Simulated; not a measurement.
ZrHO: results and run times by method

ZrHO has 3 atoms, and is taken here as neutral and with spin multiplicity 2. A run at the CCSDT(Q)/def2-TZVPP level (101 basis functions) took 37 s, on one NVIDIA H100 GPU and 2 threads of an AMD EPYC 7R13 (Zen 3). Every run below took under a minute.

Neighbour distances: Zr–O 1.79 Å, Zr–H 2.02 Å. Single points, run with an electronic-structure code. Settings: core potential.

Method    Basis                       Energy (hartree)  Correlation energy (hartree)  Wall time  Hardware                                              Notes
LDA       def2-TZVPP (101 functions)  −122.19537        –                             3.4 s      1 × NVIDIA H100 + 2 threads, AMD EPYC 7R13 (Zen 3)    unrestricted
PBE       def2-TZVPP (101 functions)  −122.79583        –                             5.5 s      1 × NVIDIA H100 + 2 threads, AMD EPYC 7R13 (Zen 3)    unrestricted
r²SCAN    def2-TZVPP (101 functions)  −122.84280        –                             5.5 s      1 × NVIDIA H100 + 2 threads, AMD EPYC 7R13 (Zen 3)    unrestricted
HF        def2-TZVPP (101 functions)  −121.96668        –                             9.5 s      1 thread, AMD EPYC 7R13 (Zen 3)                       unrestricted
B3LYP     def2-TZVPP (101 functions)  −122.87710        –                             3.7 s      1 × NVIDIA H100 + 2 threads, AMD EPYC 7R13 (Zen 3)    unrestricted
PBE0      def2-TZVPP (101 functions)  −122.76044        –                             4.0 s      1 × NVIDIA H100 + 2 threads, AMD EPYC 7R13 (Zen 3)    unrestricted
ωB97M-V   def2-TZVPP (101 functions)  −122.74849        –                             7.5 s      1 × NVIDIA H100 + 2 threads, AMD EPYC 7R13 (Zen 3)    unrestricted
B2PLYP    def2-TZVPP (101 functions)  −122.66193        –                             3.8 s      1 × NVIDIA H100 + 2 threads, AMD EPYC 7R13 (Zen 3)    5 frozen orbitals; unrestricted
MP2       def2-SVP (50 functions)     −122.27290        −0.42071                      3.3 s      1 thread, Intel Xeon Platinum 8581C (Emerald Rapids)  1 frozen orbital; restricted open-shell; also forces
RPA@PBE   def2-TZVPP (101 functions)  −122.49027        −0.56891                      8.5 s      1 × NVIDIA H100 + 2 threads, AMD EPYC 7R13 (Zen 3)    5 frozen orbitals; unrestricted
CCSD(T)   def2-TZVPP (101 functions)  −122.33295        −0.36626                      16 s       1 × NVIDIA H100 + 2 threads, AMD EPYC 7R13 (Zen 3)    5 frozen orbitals; unrestricted
CCSD(T)   def2-QZVPP (168 functions)  −122.36084        −0.38770                      30 s       1 × NVIDIA H100 + 2 threads, AMD EPYC 7R13 (Zen 3)    5 frozen orbitals; unrestricted
CCSDT(Q)  def2-TZVPP (101 functions)  −122.33465        −0.36796                      37 s       1 × NVIDIA H100 + 2 threads, AMD EPYC 7R13 (Zen 3)    5 frozen orbitals; unrestricted

No ratio to PBE/def2-TZVPP is drawn for the higher levels, because of different hardware or settings or searches for a lower state. CCSDT(Q)/def2-TZVPP lies 1.70 millihartree below CCSD(T)/def2-TZVPP. The T1 diagnostic reaches 0.045, so coupled cluster is less dependable here than usual. A busy host probably lengthened several of these runs.

The CCSDT(Q)/def2-TZVPP run was launched with:
    dft run in.yaml --threads 2 --pin off --events-out ev --progress --plain --max-ram 16896MiB --backend cuda --devices 0, --max-vram 18GiB

Times are wall-clock times, each measured once on a shared host, where other jobs can slow it. Other jobs may have used the GPU too. The program was a development build of December 2026, and later builds may differ in speed. Unless noted, its times include a search for a lower state from other starts. The results hold for the settings shown, and need not be converged.
